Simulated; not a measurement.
# Timings for CH4AlI: BLYP, CCSD(T) and more

CH4AlI has 7 atoms, and is taken here as neutral and with spin multiplicity 1. A run at the CCSD(T)/def2-TZVPP level (179 basis functions) finished in 19 s, on 2 threads of an Intel Xeon 6975P-C (Granite Rapids).

Neighbour distances include: Al–I 2.83 Å, C–I 2.20 Å, Al–C 1.96 Å, Al–H 1.58 Å. Single points, run with an electronic-structure code. Settings: core potential. Each run used 2 threads of an Intel Xeon 6975P-C (Granite Rapids).

| Method | Basis | Energy (hartree) | Correlation energy (hartree) | HOMO–LUMO gap (eV) | Dipole (D) | Wall time | Notes |
| --- | --- | --- | --- | --- | --- | --- | --- |
| BLYP-D4 | def2-TZVPP (179 functions) | −580.59362 | – | 4.19 | – | 1.1 s |  |
| revPBE-D4 | def2-TZVPP (179 functions) | −580.65099 | – | 4.26 | – | 1.1 s |  |
| B97M-V | def2-TZVPP (179 functions) | −580.59407 | – | 4.78 | – | 4.0 s |  |
| r²SCAN-D4 | def2-TZVPP (179 functions) | −580.72441 | – | 4.72 | 1.57 | 2.2 s | also forces |
| HSE06-D4 | def2-TZVPP (179 functions) | −580.50075 | – | 5.50 | – | 1.7 s |  |
| PBE0-D4 | def2-TZVPP (179 functions) | −580.51134 | – | 6.26 | – | 1.4 s |  |
| r²SCANh-D4 | def2-TZVPP (179 functions) | −580.71084 | – | 5.47 | – | 2.3 s |  |
| PBE-QIDH | def2-TZVPP (179 functions) | −580.26099 | – | – | – | 3.0 s | 10 frozen orbitals |
| MP2 | def2-QZVPP (329 functions) | −579.74517 | −0.94842 | – | – | 8.5 s | 10 frozen orbitals |
| RPA@PBE | def2-TZVPP (179 functions) | −579.84827 | −1.09813 | – | – | 2.8 s | 10 frozen orbitals |
| CCSD(T) | def2-TZVPP (179 functions) | −579.56510 | −0.77879 | – | – | 19 s | 10 frozen orbitals |

At the same numerical settings on the same kind of machine, PBE-QIDH/def2-TZVPP took about 2.7 times as long as BLYP-D4/def2-TZVPP, RPA@PBE/def2-TZVPP about 2.5 times and CCSD(T)/def2-TZVPP about 17 times. No ratio to BLYP-D4/def2-TZVPP is drawn for r²SCAN-D4/def2-TZVPP or MP2/def2-QZVPP, since the runs differ in settings.

The CCSD(T)/def2-TZVPP run was launched with `dft run in.yaml --threads 2 --pin off --events-out ev --progress --plain --max-ram 4352MiB`.

Each time is the wall time of a single run on a shared host, where other jobs can slow it. The program was a development build of December 2026, and later builds may differ in speed. Unless noted, its times include a search for a lower state from other starts. Results belong to these settings; their convergence is not shown here.
